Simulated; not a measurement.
What PBE and PBE0 cost for TlS

The system is a crystal of composition TlS. A run at the PBE0 level (8 atoms, 4×4×4 k mesh) finished in 2.6 min, on 2 threads of an Arm Neoverse V1. Every run below took under five minutes.

Starting cell: 8 atoms, space group I4/mcm, edges of 6.471 Å, angles of 106°, 106° and 116.6°, 25.76 Å³ per atom. Relaxations of cell and atoms, computed with an electronic-structure code. Settings: no spin polarisation.

Method  Basis                         k mesh  Relaxed volume (Å³/atom)  Gap (eV)  Wall time  Hardware
PBE     PAW, 420 eV                   8×8×8   27.86                     0.69      2.5 min    1 thread, Intel Xeon at 2.7 GHz
r²SCAN  PAW (an earlier set), 500 eV  6×6×6   26.73                     0.90      1.7 min    2 threads, Arm Neoverse V1

No cost ratio is given, since the runs differ in hardware and settings.

Another cell: 8 atoms, space group I4/mcm, edges of 6.549 Å, angles of 106.1°, 106.1° and 116.4°, 26.73 Å³ per atom. Single point with forces, stress, DOS, Bader charges, populations and fields on a grid, computed with an electronic-structure code. Settings: plane waves to 420 eV with PAW (an earlier set); a 4×4×4 k mesh; no spin polarisation. PBE0 took 2.6 min on 2 threads of an Arm Neoverse V1. Result: gap 2.22 eV, pressure −0.4 GPa, largest force 0.282 eV/Å.

The PBE0 run was launched with:
    dft run input.yaml --threads 2 --pin off --max-ram 5632MiB --backend cpu --events-out ev --progress --plain --runs-dir out

Times are wall-clock times, each measured once on a shared host, where other jobs can slow it. The times of the program are those of a development build of December 2026. Gaps are read on the k mesh, which can miss the band edges. Results belong to these settings; their convergence is not shown here.
